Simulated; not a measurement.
# How long does HSE06 take for Ta24N40H?

The system is a supercell of composition Ta24N40H with a charge of +1 per cell. A run at the HSE06 level (65 atoms, 1×1×1 shifted k mesh) needed 17 s, on one NVIDIA H100 GPU and 4 threads of an AMD EPYC 7R13 (Zen 3), building on an earlier run.

Cell: 65 atoms, edges of 7.755, 10.212 and 10.235 Å, angles of 90°, 12.47 Å³ per atom. Single points with forces, computed with an electronic-structure code. Settings: a 1×1×1 shifted k mesh; no spin polarisation. Each one ran with one NVIDIA H100 GPU and 4 threads of an AMD EPYC 7R13 (Zen 3).

| Method | Basis | Gap (eV) | Largest force (eV/Å) | Wall time | Notes |
| --- | --- | --- | --- | --- | --- |
| PBEsol | PAW (an earlier set), 550 eV | 2.17 | 0.014 | 2.6 s |  |
| r²SCAN | PAW (an earlier set), 500 eV | 2.53 | 0.694 | 3.2 s |  |
| HSE06 | PAW (an earlier set), 420 eV | 3.27 | 0.727 | 17 s | started from an earlier run; also populations and analysis of states |

No ratio to PBEsol is drawn for r²SCAN or HSE06, since the runs differ in settings.

Each time is the wall time of a single run on a host shared with other jobs, which makes it rough. Other jobs may have used the GPU too. The program was a development build of December 2026, and later builds may differ in speed. Gaps lie between the cell's highest filled and lowest empty level on the k mesh. The 1×1×1 mesh is coarse, and a denser one would cost more. Results belong to these settings; their convergence is not shown here.
